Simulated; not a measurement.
# The cost of calculations on InSiPH3

InSiPH3 (SMILES [SiH][PH][InH]) has 6 atoms, and is taken here as neutral and with spin multiplicity 2. A run at the r²SCAN-D4/def2-SVP level (77 basis functions) needed 8.4 s, on 1 thread of an Arm Neoverse V1. Every run below took under ten seconds.

Neighbour distances include: In–P 2.80 Å, Si–P 2.22 Å, In–H 2.11 Å, P–H 1.41 Å. Single points, computed with an electronic-structure code. Settings: unrestricted. Each one ran with 1 thread of an Arm Neoverse V1.

| Method | Basis | Energy (hartree) | Wall time | Notes |
| --- | --- | --- | --- | --- |
| r²SCAN-D4 | def2-SVP (77 functions) | −822.50074 | 8.4 s | no search from other starts; core potential |
| HF | STO-3G (48 functions) | −6306.97787 | 2.9 s |  |

No ratio is drawn from the two times, since the runs differ in settings. ⟨S²⟩ of the unrestricted determinant reaches 0.93, against 0.75 for a pure spin state.

The r²SCAN-D4/def2-SVP run was launched with `dft run input.yaml --threads 1 --pin off --max-ram 2610MiB --events-out events.jsonl --progress --plain --runs-dir runs`.

Each time is the wall time of a single run on a host shared with other jobs, which makes it rough. The program was a development build of December 2026, and later builds may differ in speed. Unless noted, its times include a search for a lower state from other starts. Results belong to these settings; their convergence is not shown here.
